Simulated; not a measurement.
How long does CCSD(T) take for Li2O?

Li2O has 3 atoms, and is taken here as neutral and with spin multiplicity 3, which need not be its ground state. A run at the CCSD(T)/def2-TZVPP level (69 basis functions) needed 0.70 s, on 4 threads of an Arm Neoverse V2, building on an earlier run. Every run below took under ten seconds.

Neighbour distances: Li–O 1.79 Å, Li–Li 2.78 Å. Single points, run with an electronic-structure code. Settings: unrestricted; no search from other starts. Hardware for each run: 4 threads of an Arm Neoverse V2.

Method      Basis                      Energy (hartree)  Correlation energy (hartree)  Wall time  Notes
PBE-D4      def2-TZVP (59 functions)   −90.12655         –                             0.35 s     started from an earlier run
r²SCAN-D4   def2-TZVP (59 functions)   −90.20632         –                             1.1 s      started from an earlier run
HF          6-31G (27 functions)       −89.75160         –                             0.10 s
B3LYP-D4    def2-TZVP (59 functions)   −90.27231         –                             0.60 s     started from an earlier run
r²SCAN0-D4  def2-TZVP (59 functions)   −90.19591         –                             1.2 s      started from an earlier run
r²SCANh-D4  def2-TZVP (59 functions)   −90.20203         –                             1.1 s      started from an earlier run
B2PLYP      def2-TZVP (59 functions)   −90.19315         –                             0.45 s     1 frozen orbital; started from an earlier run
MP2         def2-TZVP (59 functions)   −90.06019         −0.26470                      0.15 s     1 frozen orbital; started from an earlier run
RPA@PBE     def2-TZVP (59 functions)   −90.26407         −0.48581                      0.45 s     1 frozen orbital; started from an earlier run
CCSD(T)     def2-TZVPP (69 functions)  −90.08977         −0.29332                      0.70 s     1 frozen orbital; started from an earlier run

No ratio to PBE-D4/def2-TZVP is drawn for the higher levels, because of different settings or a start from an earlier run.

The CCSD(T)/def2-TZVPP run was launched with:
    dft run in.yaml --threads 4 --pin off --events-out ev --progress --plain --max-ram 3916MiB

Times are wall-clock times, each measured once on a shared host, where other jobs can slow it. The times of the program are those of a development build of December 2026. The results hold for the settings shown, and need not be converged.
